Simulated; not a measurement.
How long does HSE06 take for Al14Ge2N16?

The system is a supercell of composition Al14Ge2N16. A run at the HSE06 level (32 atoms, 1×1×1 shifted k mesh) finished in 11 s, on one NVIDIA H100 GPU and 4 threads of an AMD EPYC 7R13 (Zen 3).

Cell: 32 atoms, edges of 6.228, 6.228 and 9.967 Å, angles of 90°, 90° and 120°, 10.46 Å³ per atom. Single points with forces, populations and analysis of states, computed with an electronic-structure code. Settings: a 1×1×1 shifted k mesh; no spin polarisation; symmetry off.

Method  Basis        Gap (eV)  Largest force (eV/Å)  Wall time  Hardware
r²SCAN  PAW, 500 eV  2.63      0.255                 9.6 s      4 threads, AMD EPYC 7R13 (Zen 3)
HSE06   PAW, 420 eV  3.27      0.361                 11 s       1 × NVIDIA H100 + 4 threads, AMD EPYC 7R13 (Zen 3)

No cost ratio is given, since the runs differ in hardware and settings. At one k point in this cell, the results of HSE06 may be off.

The HSE06 run was launched with:
    dft run in.yaml --threads 4 --pin off --max-ram 61750MiB --runs-dir r --events-out ev --progress --plain --backend cuda --devices 0, --max-vram 37GiB

Each time is the wall time of a single run on a shared host, where other jobs can slow it. Other jobs may have used the GPU too. The program was a development build of December 2026, and later builds may differ in speed. Gaps lie between the cell's highest filled and lowest empty level on the k mesh. The 1×1×1 mesh is coarse, and a denser one would cost more. The results hold for the settings shown, and need not be converged.
